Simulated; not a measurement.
# BPH3: results and run times by method

BPH3 has 5 atoms, and is taken here with a charge of +1 and with spin multiplicity 1. A run at the CCSDT(Q)/cc-pVDZ level (47 basis functions) took 8.0 s, on 1 thread of an Intel Xeon Platinum 8488C (Sapphire Rapids). Every run below took under ten seconds.

Neighbour distances: B–P 1.88 Å, P–H 1.42 Å, B–H 1.20 Å. Single points, computed with an electronic-structure code. Settings: cc-pVDZ (47 functions). Each one ran with 1 thread of an Intel Xeon Platinum 8488C (Sapphire Rapids).

| Method | Energy (hartree) | Correlation energy (hartree) | Wall time | Notes |
| --- | --- | --- | --- | --- |
| PBE | −367.37272 | – | 1.6 s | unrestricted |
| r²SCAN | −367.53196 | – | 2.4 s | unrestricted; also forces |
| HF | −366.79714 | – | 0.39 s | unrestricted |
| B3LYP | −367.60920 | – | 2.0 s | unrestricted |
| ωB97M-V | −367.53866 | – | 4.8 s | unrestricted; also forces |
| ωB97X-V | −367.52124 | – | 8.5 s | unrestricted |
| PBE-QIDH | −367.30004 | – | 1.9 s | 6 frozen orbitals; unrestricted |
| RPA@PBE | −367.12534 | −0.36205 | 1.6 s | 6 frozen orbitals; unrestricted |
| CCSD(T) | −367.00792 | −0.21928 | 1.0 s | 6 frozen orbitals; also forces |
| CCSDT(Q) | −367.00946 | −0.22081 | 8.0 s | 6 frozen orbitals |

No ratio to PBE is drawn for the higher levels, because of different settings or searches for a lower state. ⟨S²⟩ of the unrestricted determinant reaches 0.59, against 0.00 for a pure spin state. CCSDT(Q) lies 1.54 millihartree below CCSD(T).

The CCSDT(Q) run was launched with `dft run in.yaml --threads 1 --pin off --events-out ev --progress --plain --max-ram 2393MiB`.

Times are wall-clock times, each measured once on a shared host, where other jobs can slow it. The times of the program are those of a development build of December 2026. Unless noted, its times include a search for a lower state from other starts. The results hold for the settings shown, and need not be converged.
